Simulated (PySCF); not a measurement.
# SmI2: results and run times by method

SmI2 has 3 atoms, and is taken here with a charge of +1 and with spin multiplicity 1. A run at the B3LYP level (85 basis functions) took 7.0 s in PySCF, on 2 threads of an Intel Xeon at 2.8 GHz (Skylake/Cascade Lake), building on an earlier run. Every run below took under ten seconds.

Neighbour distances: Sm–I 2.78 Å. Single points with forces, run with PySCF 2.14.0. Settings: Sm lcecp-1-SVP with ECP51, I def2-SVP with ECP28 (85 functions); density fitting; 5 f electrons in the core, outside the multiplicity; started from an earlier run. Each run used 2 threads of an Intel Xeon at 2.8 GHz (Skylake/Cascade Lake).
- BLYP: 8.3 s; energy −629.86615 hartree, HOMO–LUMO gap 2.35 eV
- B3LYP: 7.0 s; energy −630.20251 hartree, HOMO–LUMO gap 3.69 eV

No ratio is drawn from the two times, because of a start from an earlier run.

The B3LYP run was launched with `OMP_NUM_THREADS=2 python run.py`.

Each time is the wall time of a single run on a shared host, where other jobs can slow it. Results belong to these settings; their convergence is not shown here.
